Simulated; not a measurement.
Timings for LaN: PBE, HSE06 and more

The system is a crystal of composition LaN. A run at the HSE06 level (4 atoms, 6×6×4 k mesh) needed 4.7 min, on 2 threads of an Arm Neoverse N1. Every run below took under ten minutes.

Cell: 4 atoms, space group P6_3/mmc, edges of 4.298, 4.298 and 5.382 Å, angles of 90°, 90° and 120°, 21.52 Å³ per atom. Single points with forces and stress, computed with an electronic-structure code. Settings: a 6×6×4 k mesh; no spin polarisation.

Method  Basis        Gap (eV)  Pressure (GPa)  Wall time  Hardware                    Notes
PBE     PAW, 420 eV  0.38      0.4             1.8 s      4 threads, Arm Neoverse N1  also fields on a grid
r²SCAN  PAW, 500 eV  0.63      0.0             4.2 s      2 threads, Arm Neoverse V1
HF      PAW, 420 eV  7.32      6.1             5.0 min    2 threads, Arm Neoverse N1  also bands on a path
HSE06   PAW, 420 eV  1.24      −1.1            4.7 min    2 threads, Arm Neoverse N1  also bands on a path and fields on a grid
PBE0    PAW, 420 eV  1.92      −1.0            5.0 min    2 threads, Arm Neoverse N1  also bands on a path and fields on a grid

No ratio to PBE is drawn for r²SCAN, HSE06 or PBE0, since the runs differ in hardware and settings. The gap is 0.86 eV wider with HSE06 than with PBE.

The starting cell is the same as above. Relaxation of cell and atoms, run with an electronic-structure code. Settings: plane waves to 420 eV with PAW; a 6×6×4 k mesh; no spin polarisation. HSE06 took 7.9 min on 2 threads of an Arm Neoverse N1. Result: relaxed volume 21.30 Å³/atom, gap 1.21 eV.

Starting cell: 4 atoms, space group P6_3/mmc, edges of 4.302, 4.302 and 5.392 Å, angles of 90°, 90° and 120°, 21.61 Å³ per atom. Relaxations of cell and atoms, run with an electronic-structure code. Settings: a 6×6×4 k mesh; no spin polarisation. Hardware for each run: 2 threads of an Arm Neoverse N1.

Method  Basis        Relaxed volume (Å³/atom)  Gap (eV)  Wall time  Notes
PBEsol  PAW, 420 eV  20.94                     0.18      17 s
r²SCAN  PAW, 500 eV  21.52                     0.63      28 s       also fields on a grid

No cost ratio is given, since the runs differ in settings.

The HSE06 (single point) run was launched with:
    dft run input.yaml --threads 2 --pin off --max-ram 2211MiB --backend cpu --events-out ev --progress --plain --runs-dir out

Each time is the wall time of a single run on a shared host, where other jobs can slow it. The times of the program are those of a development build of December 2026. Gaps are read on the k mesh, which can miss the band edges. The results hold for the settings shown, and need not be converged.
